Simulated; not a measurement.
# How long does B2GP-PLYP take for C5H4FN?

C5H4FN has 11 atoms, and is taken here with a charge of +1 and with spin multiplicity 2. A run at the B2GP-PLYP/cc-pVDZ level (118 basis functions) needed 5.5 s, on 4 threads of an Arm Neoverse V1. Every run below took under a minute.

Neighbour distances: C–F 1.33 Å, C–N 1.30 to 1.33 Å, C–C 1.38 to 1.39 Å, C–H 1.08 to 1.09 Å. Single point with forces, run with an electronic-structure code. Settings: def2-TZVP (241 functions); unrestricted. revPBE-D3(BJ)-ATM took 18 s on 4 threads of an Arm Neoverse V1. Result: energy −347.24102 hartree.

Another geometry was used too. Neighbour distances: C–F 1.25 Å, C–N 1.23 to 1.25 Å, C–C 1.27 to 1.50 Å, C–H 1.10 to 1.29 Å. The geometry need not be a minimum. Single point, computed with an electronic-structure code. Settings: cc-pVDZ (118 functions); unrestricted. B2GP-PLYP (7 frozen orbitals) took 5.5 s on 4 threads of an Arm Neoverse V1. Result: energy −346.66903 hartree.

The B2GP-PLYP/cc-pVDZ run was launched with `dft run in.yaml --threads 4 --pin off --events-out ev --progress --plain --max-ram 10444MiB`.

Times are wall-clock times, each measured once on a shared host, where other jobs can slow it. The times of the program are those of a development build of December 2026. Unless noted, its times include a search for a lower state from other starts. The results hold for the settings shown, and need not be converged.
